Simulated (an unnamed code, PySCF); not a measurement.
# Timings for C3H4O: PBE, CCSD(T) and more

C3H4O has 8 atoms, and is taken here with a charge of +1 and with spin multiplicity 2. A run at the CCSD(T)/def2-TZVPP level (180 basis functions) finished in 11 min in the unnamed code, on 2 threads of an Arm Neoverse V1.

Neighbour distances: C–O 1.36 Å, C–C 1.30 Å, O–H 0.96 Å, C–H 1.08 to 1.09 Å. Single points, run with the unnamed code. Settings: unrestricted. Each run used 2 threads of an Arm Neoverse V1.

| Method | Basis | Energy (hartree) | Correlation energy (hartree) | Wall time | Notes |
| --- | --- | --- | --- | --- | --- |
| PBE-D4 | def2-TZVPP (180 functions) | −191.40013 | – | 3.6 s |  |
| r²SCAN-D4 | def2-TZVPP (180 functions) | −191.51984 | – | 7.5 s |  |
| B3LYP-D4 | def2-TZVPP (180 functions) | −191.63561 | – | 3.9 s |  |
| PBE0-D4 | def2-TZVPP (180 functions) | −191.40172 | – | 4.4 s |  |
| ωB97M-V | def2-TZVPP (180 functions) | −191.54620 | – | 13 s |  |
| B2PLYP | def2-TZVPP (180 functions) | −191.46752 | – | 7.5 s | 4 frozen orbitals |
| MP2 | def2-QZVPP (348 functions) | −191.21506 | −0.70301 | 56 s | 4 frozen orbitals |
| CCSD(T) | def2-TZVPP (180 functions) | −191.22720 | −0.72346 | 11 min | 4 frozen orbitals |

No ratio to PBE-D4/def2-TZVPP is drawn for the higher levels, because of different settings or searches for a lower state.

Another geometry was used too. Neighbour distances: C–O 1.29 Å, C–C 1.29 to 1.38 Å, O–H 0.98 Å, C–H 1.10 Å. Single points, run with PySCF 2.14.0 (with in-house routines). Settings: def2-TZVP (148 functions); unrestricted; density fitting. Hardware for each run: 1 thread of an Arm Neoverse N1.

| Method | Energy (hartree) |
| --- | --- |
| LDA | −190.00992 |
| TPSS-D3(BJ) | −191.67197 |
| PBE0-D3(BJ) | −191.41049 |

With matching settings and hardware, PBE0-D3(BJ) took about as long as LDA. No ratio to LDA is drawn for TPSS-D3(BJ), since the runs differ in settings.

The CCSD(T)/def2-TZVPP run was launched with `dft run in.yaml --threads 2 --pin off --events-out ev --progress --plain --max-ram 4352MiB`.

Each time is the wall time of a single run on a shared host, where other jobs can slow it. The times of the unnamed code are those of a development build of December 2026. Unless noted, its times include a search for a lower state from other starts. The results hold for the settings shown, and need not be converged.
